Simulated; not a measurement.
# The cost of calculations on H4OF

H4OF (SMILES F.[OH3+]) has 6 atoms, and is taken here with a charge of +1 and with spin multiplicity 1. A run at the CCSD(T)/def2-TZVPPD level (148 basis functions) took 8.5 s, on 2 threads of an Arm Neoverse V2. Every run below took under ten seconds.

Neighbour distances: F–H 0.93 Å, O–H 0.97 to 1.02 Å. No bond of normal length joins H3O and HF, which come within 1.45 Å. Single points, computed with an electronic-structure code. Each one ran with 2 threads of an Arm Neoverse V2.

| Method | Basis | Energy (hartree) | Correlation energy (hartree) | HOMO–LUMO gap (eV) | Wall time | Notes |
| --- | --- | --- | --- | --- | --- | --- |
| BLYP-D4 | def2-TZVPPD (148 functions) | −177.23803 | – | – | 0.80 s |  |
| PBE-D4 | def2-TZVPPD (148 functions) | −177.08428 | – | – | 0.75 s |  |
| B97M-V | def2-TZVPPD (148 functions) | −177.19629 | – | – | 2.6 s |  |
| r²SCAN-D4 | def2-TZVPPD (148 functions) | −177.18063 | – | – | 1.3 s |  |
| HF | STO-3G (14 functions) | −173.95681 | – | – | 0.05 s |  |
| B3LYP-D4 | def2-TZVPPD (148 functions) | −177.26836 | – | – | 0.95 s |  |
| PBE0-D4 | def2-TZVPPD (148 functions) | −177.08636 | – | 12.60 | 0.75 s |  |
| ωB97M-V | def2-TZVPPD (148 functions) | −177.20060 | – | – | 2.6 s |  |
| B2PLYP | def2-TZVPPD (148 functions) | −177.15877 | – | – | 1.4 s | 2 frozen orbitals |
| MP2 | def2-QZVPPD (264 functions) | −177.01933 | −0.57762 | – | 3.4 s | 2 frozen orbitals |
| CCSD(T) | def2-TZVPPD (148 functions) | −176.99225 | −0.55805 | – | 8.5 s | 2 frozen orbitals |

On like hardware and at like settings, ωB97M-V/def2-TZVPPD took about as long as B97M-V/def2-TZVPPD, B2PLYP/def2-TZVPPD about 0.56 times as long and CCSD(T)/def2-TZVPPD about 3.3 times as long. A ratio under one can come from fewer iterations or a quieter host. No ratio to B97M-V/def2-TZVPPD is drawn for B3LYP-D4/def2-TZVPPD, PBE0-D4/def2-TZVPPD or MP2/def2-QZVPPD, because of different settings or a very short run.

The CCSD(T)/def2-TZVPPD run was launched with `dft run in.yaml --threads 2 --pin off --events-out ev --progress --plain --max-ram 5222MiB`.

Each time is the wall time of a single run on a host shared with other jobs, which makes it rough. The program was a development build of December 2026, and later builds may differ in speed. Unless noted, its times include a search for a lower state from other starts. Results belong to these settings; their convergence is not shown here.
